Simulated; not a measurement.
# C2H8AlSi at 2 levels of theory: results, times and hardware

C2H8AlSi (SMILES C[Si+](C)[AlH2]) has 12 atoms, and is taken here with a charge of +1 and with spin multiplicity 1. A run at the r²SCAN-D4/def2-SVP level (104 basis functions) needed 1.9 s, on 2 threads of an Arm Neoverse V1. Every run below took under ten seconds.

Neighbour distances: Al–Si 2.53 Å, Si–C 1.90 Å, Al–H 1.54 Å, C–H 1.09 Å. Single points, run with an electronic-structure code. Each one ran with 2 threads of an Arm Neoverse V1.

| Method | Basis | Energy (hartree) | Wall time | Notes |
| --- | --- | --- | --- | --- |
| r²SCAN-D4 | def2-SVP (104 functions) | −612.31492 | 1.9 s | no search from other starts |
| HF | STO-3G (36 functions) | −603.94160 | 0.14 s |  |

No ratio is drawn from the two times, since the runs differ in settings.

The r²SCAN-D4/def2-SVP run was launched with `dft run input.yaml --threads 2 --pin off --max-ram 4350MiB --events-out events.jsonl --progress --plain --runs-dir runs`.

Each time is the wall time of a single run on a host shared with other jobs, which makes it rough. The times of the program are those of a development build of December 2026. Unless noted, its times include a search for a lower state from other starts. Results belong to these settings; their convergence is not shown here.
